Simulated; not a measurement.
# The cost of calculations on C2H7O2

C2H7O2 (SMILES COC[OH2+]) has 11 atoms, and is taken here with a charge of +1 and with spin multiplicity 1. A run at the r²SCAN-D4/def2-SVP level (91 basis functions) needed 0.98 s, on 1 thread of an Intel Xeon 6975P-C (Granite Rapids). Every run below took under ten seconds.

Neighbour distances: C–O 1.37 to 1.47 Å, O–H 0.99 Å, C–H 1.09 to 1.10 Å. Single points, computed with an electronic-structure code. Each one ran with 1 thread of an Intel Xeon 6975P-C (Granite Rapids).
- r²SCAN-D4 (def2-SVP, 91 functions; no search from other starts): 0.98 s; energy −230.24531 hartree
- HF (STO-3G, 27 functions): 0.12 s; energy −226.35043 hartree

No cost ratio is given, since the runs differ in settings.

The r²SCAN-D4/def2-SVP run was launched with `dft run input.yaml --threads 1 --pin off --max-ram 2610MiB --events-out events.jsonl --progress --plain --runs-dir runs`.

Each time is the wall time of a single run on a host shared with other jobs, which makes it rough. The program was a development build of December 2026, and later builds may differ in speed. Unless noted, its times include a search for a lower state from other starts. Results belong to these settings; their convergence is not shown here.
